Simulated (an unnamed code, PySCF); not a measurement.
How long does mPW1PW91 take for C5H9B?

C5H9B (SMILES BC(=C)C=CC) has 15 atoms, and is taken here as neutral and with spin multiplicity 1. A TDDFT calculation at the mPW1PW91/6-311+G(2d,p) level (216 basis functions) finished in 19 s in PySCF, on 1 thread of an Intel Xeon 6975P-C (Granite Rapids).

Neighbour distances: C–C 1.33 to 1.50 Å, B–C 1.55 Å, C–H 1.08 to 1.09 Å, B–H 1.17 Å. Single points, computed with the unnamed code. Each run used 2 threads of an Intel Xeon 6975P-C (Granite Rapids).

Method     Basis                     Energy (hartree)  HOMO–LUMO gap (eV)  Notes
r²SCAN-D4  def2-SVP (129 functions)  −220.42323        3.24                no search from other starts
HF         STO-3G (39 functions)     −216.54875        –

Another geometry was used too. Neighbour distances: C–C 1.33 to 1.49 Å, B–C 1.57 Å, C–H 1.08 to 1.10 Å, B–H 1.17 Å. TDDFT calculation with polarisability, computed with PySCF 2.14.0 (with in-house routines). Settings: 6-311+G(2d,p) (216 functions); density fitting. mPW1PW91 (1 singlet and 5 triplets) took 19 s on 1 thread of an Intel Xeon 6975P-C (Granite Rapids). Result: lowest singlet excitation 3.88 eV, HOMO–LUMO gap 5.20 eV.

The r²SCAN-D4/def2-SVP run was launched with:
    dft run input.yaml --threads 2 --pin off --max-ram 5220MiB --events-out events.jsonl --progress --plain --runs-dir runs

Each time is the wall time of a single run on a shared host, where other jobs can slow it. The unnamed code was a development build of December 2026. The results hold for the settings shown, and need not be converged.
